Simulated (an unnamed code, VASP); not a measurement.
# K3Pt at 2 levels of theory: results, times and hardware

The system is a crystal of composition K3Pt. A run at the r²SCAN-D4 level (4 atoms, 5×5×5 k mesh) took 5.5 min in VASP, with 1 MPI rank on an Intel Xeon Platinum 8481C (Sapphire Rapids).

Starting cell: 4 atoms, space group Fm-3m, edges of 5.869 Å, angles of 60°, 35.74 Å³ per atom. Relaxation of cell and atoms, run with the unnamed code. Settings: plane waves to 420 eV with PAW; a 10×10×10 k mesh; no spin polarisation; PBE. Result: relaxed volume 34.48 Å³/atom, no gap.

Another cell: 4 atoms, space group Fm-3m, edges of 5.665 Å, angles of 60°, 32.15 Å³ per atom. Single point, run with VASP 6.6.1. Settings: plane waves to 550 eV with PAW (K_sv, Pt); a 5×5×5 k mesh; no spin polarisation. r²SCAN-D4 took 5.5 min with 1 MPI rank on an Intel Xeon Platinum 8481C (Sapphire Rapids). Result: no gap, pressure 0.0 GPa.

The time of r²SCAN-D4 includes a first step with PBE, which took 79 s.

Each step of the r²SCAN-D4 run was launched with `mpirun -np 1 vasp_std > vasp.out`.

Times are wall-clock times, each measured once on a shared host, where other jobs can slow it. The unnamed code was a development build of December 2026. Results belong to these settings; their convergence is not shown here.
